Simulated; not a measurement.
# The cost of calculations on Cs4H5

Cs4H5 has 9 atoms, and is taken here as neutral and with spin multiplicity 2. A run at the PBE0-D4/def2-TZVPD level (173 basis functions) finished in 8.0 s, on 4 threads of an Arm Neoverse V2, building on an earlier run. Every run below took under a minute.

Neighbour distances: Cs–Cs 4.09 to 5.28 Å, Cs–H 2.84 to 3.07 Å. Single points, run with an electronic-structure code. Settings: def2-TZVPD (173 functions); unrestricted; no search from other starts; core potential; started from an earlier run. Each one ran with 4 threads of an Arm Neoverse V2.

| Method | Energy (hartree) | Wall time |
| --- | --- | --- |
| PBE-D4 | −83.50306 | 7.5 s |
| r²SCAN-D4 | −83.51544 | 17 s |
| PBE0-D4 | −83.46291 | 8.0 s |

No ratio to PBE-D4 is drawn for r²SCAN-D4 or PBE0-D4, because of a start from an earlier run.

The PBE0-D4 run was launched with `dft run in.yaml --threads 4 --pin off --events-out ev --progress --plain --max-ram 3916MiB`.

Times are wall-clock times, each measured once on a host shared with other jobs, which makes it rough. The program was a development build of December 2026, and later builds may differ in speed. The results hold for the settings shown, and need not be converged.
